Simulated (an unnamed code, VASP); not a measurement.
# Timings for Ir5: r²SCAN

The system is an interface cell of composition Ir5. A relaxation of the atoms and part of the cell at the r²SCAN level (5 atoms, 21×21×7 k mesh) finished in 74 s in the unnamed code, on 4 threads of an Intel Xeon 6975P-C (Granite Rapids).

Starting cell: 5 atoms, edges of 2.719, 2.719 and 11.099 Å, angles of 90°, 90° and 120°. Relaxation of the atoms and part of the cell, computed with the unnamed code. Further output: fields on a grid. Settings: plane waves to 500 eV with PAW (an earlier set); a 21×21×7 k mesh; no spin polarisation. r²SCAN took 74 s on 4 threads of an Intel Xeon 6975P-C (Granite Rapids). Result: no gap.

Another structure of this composition: 5 atoms, edges of 2.737, 2.737 and 11.178 Å, angles of 90°, 90° and 120°. Single point with forces and stress, computed with VASP 6.6.1. Settings: plane waves to 400 eV with PAW (Ir); a 21×21×7 k mesh; no spin polarisation; PBE. Result: no gap, largest force 0.005 eV/Å.

The r²SCAN run was launched with `dft run input.yaml --threads 4 --pin off --max-ram 10240MiB --backend cpu --events-out ev --progress --plain --runs-dir out`.

Times are wall-clock times, each measured once on a shared host, where other jobs can slow it. The times of the unnamed code are those of a development build of December 2026. The results hold for the settings shown, and need not be converged.
